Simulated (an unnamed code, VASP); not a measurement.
# What PBE and G₀W₀@HSE06 cost for CaHBr

The system is a crystal of composition CaHBr. A run at the G₀W₀@HSE06 level (6 atoms, 4×4×2 k mesh) needed 13 s in the unnamed code, on one NVIDIA H100 GPU and 2 threads of an AMD EPYC 7R13 (Zen 3).

Cell: 6 atoms, space group P4/nmm, edges of 3.858, 3.858 and 7.911 Å, angles of 90°, 19.62 Å³ per atom. Single points, computed with the unnamed code. Settings: no spin polarisation.

| Method | Basis | k mesh | Gap (eV) | Pressure (GPa) | Largest force (eV/Å) | Wall time | Hardware | Notes |
| --- | --- | --- | --- | --- | --- | --- | --- | --- |
| PBE | PAW, 420 eV | 4×4×2 | 3.70 | 1.4 | 1.143 | 5.1 s | 1 thread, Intel Xeon at 2.5 GHz (Skylake/Cascade Lake) | also forces and stress |
| r²SCAN | PAW, 500 eV | 6×6×4 | 4.26 | 0.7 | 1.247 | 5.0 s | 2 threads, AMD EPYC 7R13 (Zen 3) | also forces, stress and bands on a path |
| HSE06 | PAW, 420 eV | 6×6×2 | 4.86 | 1.0 | 1.241 | 18 s | 1 × NVIDIA H100 + 2 threads, AMD EPYC 7R13 (Zen 3) | also forces, stress and bands on a path |
| HSE06 | PAW, 420 eV | 6×6×4 | 4.86 | 1.0 | 1.241 | 89 s | 1 × NVIDIA H100 + 2 threads, AMD EPYC 7R13 (Zen 3) | also forces, stress, bands on a path and fields on a grid |
| PBE0 | PAW, 420 eV | 6×6×2 | 5.58 | 1.0 | 1.245 | 17 s | 1 × NVIDIA H100 + 2 threads, AMD EPYC 7R13 (Zen 3) | also forces, stress and bands on a path |
| G₀W₀@HSE06 | PAW, 420 eV | 4×4×2 | 6.22 | – | – | 13 s | 1 × NVIDIA H100 + 2 threads, AMD EPYC 7R13 (Zen 3) | 267 empty bands; screening to 100 eV; contour deformation |
| G₀W₀@PBEsol | PAW, 420 eV | 4×4×2 | 5.83 | – | – | 8.7 s | 1 × NVIDIA H100 + 2 threads, AMD EPYC 7R13 (Zen 3) | 592 empty bands; screening to 170 eV; contour deformation |

No ratio to PBE is drawn for the higher levels, since the runs differ in hardware and settings. The 6.22 eV of G₀W₀@HSE06 is a quasiparticle gap; its starting point has 4.86 eV. The forces show that the atoms are well away from equilibrium.

The cell is the same as above. Single points, computed with VASP 6.6.1. Settings: no spin polarisation.

| Method | Basis | k mesh | Gap (eV) | Pressure (GPa) | Largest force (eV/Å) | Hardware | Notes |
| --- | --- | --- | --- | --- | --- | --- | --- |
| PBE-D3(BJ) | PAW (Br, Ca_sv, H), 520 eV | 6×6×2 | 3.70 | −0.4 | 1.152 | 1 MPI rank, Intel Xeon 6975P-C (Granite Rapids) | also forces and stress |
| r²SCAN | PAW (Br, Ca_sv, H), 550 eV | 4×4×2 | 4.26 | 0.9 | 1.283 | 1 MPI rank, Intel Xeon Platinum 8481C (Sapphire Rapids) | also forces, stress and fields on a grid |
| PBE0 | PAW (Br, Ca_sv, H), 520 eV | 4×4×2 | 5.59 | 1.1 | 1.265 | 4 MPI ranks, AMD EPYC 9R45 (Zen 5) | PRECFOCK = Fast; also forces, stress and bands on a path |
| G₀W₀@PBEsol | PAW (Br_GW, Ca_sv_GW, H_GW), 500 eV | 4×4×2 | 5.79 | – | – | 4 MPI ranks, Intel Xeon Platinum 8488C (Sapphire Rapids) | 369 bands; screening to 120 eV; PRECFOCK = Fast |
| evGW₀@PBEsol | PAW (Br_GW, Ca_sv_GW, H_GW), 500 eV | 4×4×2 | 6.24 | – | – | 4 MPI ranks, Intel Xeon Platinum 8488C (Sapphire Rapids) | 369 bands; screening to 120 eV; 4 iterations; PRECFOCK = Fast |

The 5.79 eV of G₀W₀@PBEsol is a quasiparticle gap; its starting point has 3.57 eV. The forces show that the atoms are well away from equilibrium.

The starting cell is the same as above. Relaxations of cell and atoms, run with VASP 6.6.1. Settings: no spin polarisation.

| Method | Basis | k mesh | Relaxed volume (Å³/atom) | Gap (eV) | Hardware |
| --- | --- | --- | --- | --- | --- |
| LDA | PAW (Br, Ca_sv, H), 600 eV | 7×7×3 | 17.71 | 3.64 | 1 MPI rank, Intel Xeon Platinum 8488C (Sapphire Rapids) |
| r²SCAN | PAW (Br, Ca_sv, H), 550 eV | 7×7×4 | 20.04 | 4.58 | 1 MPI rank, Intel Xeon Platinum 8559C (Emerald Rapids) |

Each step of the r²SCAN (VASP, relaxation) run was launched with `mpirun -np 1 vasp_std > vasp.out`.

Each time is the wall time of a single run on a shared host, where other jobs can slow it. Other jobs may have used the GPU too. The unnamed code was a development build of December 2026, and later builds may differ in speed. Gaps are read on the k mesh, which can miss the band edges. Results belong to these settings; their convergence is not shown here.
